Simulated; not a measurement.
# CH9NSbSi at 2 levels of theory: results, times and hardware

CH9NSbSi has 13 atoms, and is taken here with a charge of +1 and with spin multiplicity 1. A run at the r²SCAN-D4/def2-SVP level (117 basis functions) needed 2.2 s, on 2 threads of an Arm Neoverse V2. Every run below took under ten seconds.

Neighbour distances include: Si–N 1.68 Å, C–N 1.45 Å, Sb–H 1.70 to 1.95 Å, Si–H 1.45 Å. No bond of normal length joins CH6NSi and SbH3, which come within 1.85 Å. Single points, run with an electronic-structure code. Each run used 2 threads of an Arm Neoverse V2.

| Method | Basis | Energy (hartree) | Wall time | Notes |
| --- | --- | --- | --- | --- |
| r²SCAN-D4 | def2-SVP (117 functions) | −627.57211 | 2.2 s | no search from other starts; core potential |
| HF | STO-3G (55 functions) | −6633.14979 | 0.36 s |  |

No ratio is drawn from the two times, since the runs differ in settings.

The r²SCAN-D4/def2-SVP run was launched with `dft run input.yaml --threads 2 --pin off --max-ram 4350MiB --events-out events.jsonl --progress --plain --runs-dir runs`.

Each time is the wall time of a single run on a shared host, where other jobs can slow it. The program was a development build of December 2026, and later builds may differ in speed. Unless noted, its times include a search for a lower state from other starts. The results hold for the settings shown, and need not be converged.
